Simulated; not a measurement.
# What PBE and HSE06 cost for C4H11NbS3

C4H11NbS3 has 19 atoms, and is taken here with a charge of −1 and with spin multiplicity 2. A run at the HSE06-D4/def2-TZVPD level (425 basis functions) needed 13 s, on one NVIDIA H100 GPU and 2 threads of an AMD EPYC 7R13 (Zen 3), building on an earlier run. Every run below took under a minute.

Neighbour distances include: Nb–S 2.36 to 2.37 Å, Nb–C 1.90 Å, C–S 1.84 to 1.85 Å, Nb–H 2.22 Å. Single points, computed with an electronic-structure code. Settings: def2-TZVPD (425 functions); unrestricted; no search from other starts; core potential. Each one ran with one NVIDIA H100 GPU and 2 threads of an AMD EPYC 7R13 (Zen 3).

| Method | Energy (hartree) | Wall time | Notes |
| --- | --- | --- | --- |
| PBE-D4 | −1410.13406 | 9.0 s | started from an earlier run |
| HSE06-D4 | −1410.17484 | 13 s | started from an earlier run |
| PBE0-D4 | −1410.20846 | 23 s |  |

No ratio to PBE-D4 is drawn for HSE06-D4 or PBE0-D4, because of different settings or a start from an earlier run. The highest filled level lies above zero in at least one run, where the extra charge is then held only by the finite basis.

The HSE06-D4 run was launched with `dft run in.yaml --threads 2 --pin off --events-out ev --progress --plain --max-ram 32768MiB --backend cuda --devices 0, --max-vram 18GiB`.

Each time is the wall time of a single run on a host shared with other jobs, which makes it rough. Other jobs may have used the GPU too. The times of the program are those of a development build of December 2026. Results belong to these settings; their convergence is not shown here.
